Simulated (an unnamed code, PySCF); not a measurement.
# The cost of calculations on C5H11F

C5H11F (SMILES CCC(C)(C)F) has 17 atoms, and is taken here as neutral and with spin multiplicity 1. A run at the MP2/def2-TZVPP level (340 basis functions) needed 13 s in the unnamed code, on 2 threads of an Arm Neoverse V2.

Neighbour distances: C–F 1.40 Å, C–C 1.52 to 1.53 Å, C–H 1.10 Å. Single points, computed with the unnamed code. Hardware for each run: 2 threads of an Arm Neoverse V2.
- PBE0 (def2-SVPD, 211 functions; also forces): 8.4 s; energy −296.47278 hartree, HOMO–LUMO gap 9.51 eV, dipole 1.96 D
- MP2 (def2-TZVPP, 340 functions; 6 frozen orbitals): 13 s; energy −296.44202 hartree, correlation energy −1.13123 hartree
- CCSD(T) (def2-SVP, 139 functions; 6 frozen orbitals): 42 s; energy −295.97950 hartree, correlation energy −1.00608 hartree

No ratio to PBE0/def2-SVPD is drawn for MP2/def2-TZVPP or CCSD(T)/def2-SVP, since the runs differ in settings.

Another geometry was used too. Neighbour distances: C–F 1.41 Å, C–C 1.51 to 1.52 Å, C–H 1.09 to 1.10 Å. NMR calculations, run with PySCF 2.14.0 (with in-house routines). Settings: pcSseg-2 (370 functions); density fitting. Each run used 1 thread of an Arm Neoverse V1.
- KT3: mean C shielding 142.7 ppm, mean H shielding 30.37 ppm, HOMO–LUMO gap 7.18 eV
- B97-2: mean C shielding 144.6 ppm, mean H shielding 30.39 ppm, HOMO–LUMO gap 9.19 eV

Another geometry was used too. Neighbour distances: C–F 1.40 Å, C–C 1.52 to 1.53 Å, C–H 1.09 Å. Single point, run with the unnamed code. Settings: def2-SVP (139 functions); no search from other starts. r²SCAN-D4 took 2.7 s on 2 threads of an Arm Neoverse V2. Result: energy −296.61895 hartree.

The MP2/def2-TZVPP run was launched with `dft run input.yaml --threads 2 --pin off --max-ram 4350MiB --events-out events.jsonl --progress --plain --runs-dir runs`.

Each time is the wall time of a single run on a host shared with other jobs, which makes it rough. The unnamed code was a development build of December 2026, and later builds may differ in speed. Unless noted, its times include a search for a lower state from other starts. The results hold for the settings shown, and need not be converged.
